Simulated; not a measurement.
# Timings for C5H6FN3: r²SCAN, CCSD(T) and more

C5H6FN3 (SMILES C=Cc1n[nH]c(CF)n1) has 15 atoms, and is taken here as neutral and with spin multiplicity 1. A run at the CCSD(T)/def2-SVP level (156 basis functions) needed 62 s, on 4 threads of an Arm Neoverse V1. Every run below took under five minutes.

Neighbour distances include: C–F 1.38 Å, N–N 1.35 Å, C–N 1.31 to 1.37 Å, C–C 1.34 to 1.50 Å. Single points, computed with an electronic-structure code. Hardware for each run: 4 threads of an Arm Neoverse V1.
- MP2 (def2-TZVPP, 363 functions; 9 frozen orbitals): 13 s; energy −457.39972 hartree, correlation energy −1.63937 hartree
- CCSD(T) (def2-SVP, 156 functions; 9 frozen orbitals): 62 s; energy −456.65097 hartree, correlation energy −1.41869 hartree

No ratio is drawn from the two times, since the runs differ in settings.

Another geometry was used too. Neighbour distances include: C–F 1.37 Å, N–N 1.34 Å, C–N 1.31 to 1.36 Å, C–C 1.33 to 1.49 Å. Single point, run with an electronic-structure code. Settings: def2-SVP (156 functions); no search from other starts. r²SCAN-D4 took 2.5 s on 4 threads of an Arm Neoverse V1. Result: energy −457.62419 hartree.

The CCSD(T)/def2-SVP run was launched with `dft run input.yaml --threads 4 --pin off --max-ram 7830MiB --events-out events.jsonl --progress --plain --runs-dir runs`.

Times are wall-clock times, each measured once on a shared host, where other jobs can slow it. The times of the program are those of a development build of December 2026. Unless noted, its times include a search for a lower state from other starts. The results hold for the settings shown, and need not be converged.
